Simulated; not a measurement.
# Timings for LiAlH: PBE, CCSD(T) and more

LiAlH has 3 atoms, and is taken here with a charge of +1 and with spin multiplicity 3, which need not be its ground state. A run at the CCSD(T)/def2-QZVPP level (135 basis functions) took 19 s, on 4 threads of an Arm Neoverse V1. Every run below took under a minute.

Neighbour distances: Li–Al 2.64 Å, Al–H 1.63 Å. Single points, run with an electronic-structure code. Settings: def2-QZVPP (135 functions); unrestricted.

| Method | Energy (hartree) | Correlation energy (hartree) | Wall time | Hardware | Notes |
| --- | --- | --- | --- | --- | --- |
| BLYP | −250.22930 | – | 8.0 s | 1 thread, Arm Neoverse V1 |  |
| PBE | −250.06459 | – | 7.5 s | 1 thread, Arm Neoverse V1 |  |
| B97M-V | −250.18728 | – | 24 s | 1 thread, Arm Neoverse V1 |  |
| r²SCAN | −250.19632 | – | 14 s | 1 thread, Arm Neoverse V1 |  |
| HF | −249.67639 | – | 6.0 s | 1 thread, Arm Neoverse V1 |  |
| B3LYP | −250.25395 | – | 5.5 s | 1 thread, Arm Neoverse V1 |  |
| PBE0 | −250.09176 | – | 4.3 s | 1 thread, Arm Neoverse V1 |  |
| ωB97M-V | −250.18591 | – | 27 s | 1 thread, Arm Neoverse V1 |  |
| B2PLYP | −250.09105 | – | 7.5 s | 1 thread, Arm Neoverse V1 | 6 frozen orbitals |
| CCSD(T) | −249.73682 | −0.06042 | 19 s | 4 threads, Arm Neoverse V1 | 6 frozen orbitals |

No ratio to PBE is drawn for the higher levels, because of different hardware or searches for a lower state.

The CCSD(T) run was launched with `dft run in.yaml --threads 4 --pin off --events-out ev --progress --plain --max-ram 9574MiB`.

Times are wall-clock times, each measured once on a host shared with other jobs, which makes it rough. The times of the program are those of a development build of December 2026. Unless noted, its times include a search for a lower state from other starts. Results belong to these settings; their convergence is not shown here.
